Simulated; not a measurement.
# What PBE and CCSD(T) cost for C2H2MgS

C2H2MgS has 6 atoms, and is taken here as neutral and with spin multiplicity 1. A run at the CCSD(T)/def2-TZVPP level (164 basis functions) took 48 s, on 2 threads of an Arm Neoverse V2. Every run below took under a minute.

Neighbour distances include: C–S 1.77 Å, Mg–C 2.12 Å, C–C 1.32 Å, S–H 1.35 Å. Single points, run with an electronic-structure code. Settings: def2-TZVPP (164 functions). Each run used 2 threads of an Arm Neoverse V2.

| Method | Energy (hartree) | Correlation energy (hartree) | HOMO–LUMO gap (eV) | Wall time | Notes |
| --- | --- | --- | --- | --- | --- |
| PBE-D4 | −675.21453 | – | – | 1.9 s |  |
| r²SCAN-D4 | −675.49492 | – | – | 4.3 s |  |
| B3LYP-D4 | −675.64916 | – | – | 2.7 s |  |
| PBE0-D4 | −675.25721 | – | 2.42 | 2.6 s |  |
| ωB97M-V | −675.52541 | – | – | 8.5 s |  |
| CCSD(T) | −674.69617 | −0.76435 | – | 48 s | 8 frozen orbitals |

With matching settings and hardware, r²SCAN-D4 took about 2.2 times as long as PBE-D4, ωB97M-V about 4.4 times and CCSD(T) about 24 times.

The CCSD(T) run was launched with `dft run in.yaml --threads 2 --pin off --events-out ev --progress --plain --max-ram 4352MiB`.

Each time is the wall time of a single run on a host shared with other jobs, which makes it rough. The times of the program are those of a development build of December 2026. Unless noted, its times include a search for a lower state from other starts. The results hold for the settings shown, and need not be converged.
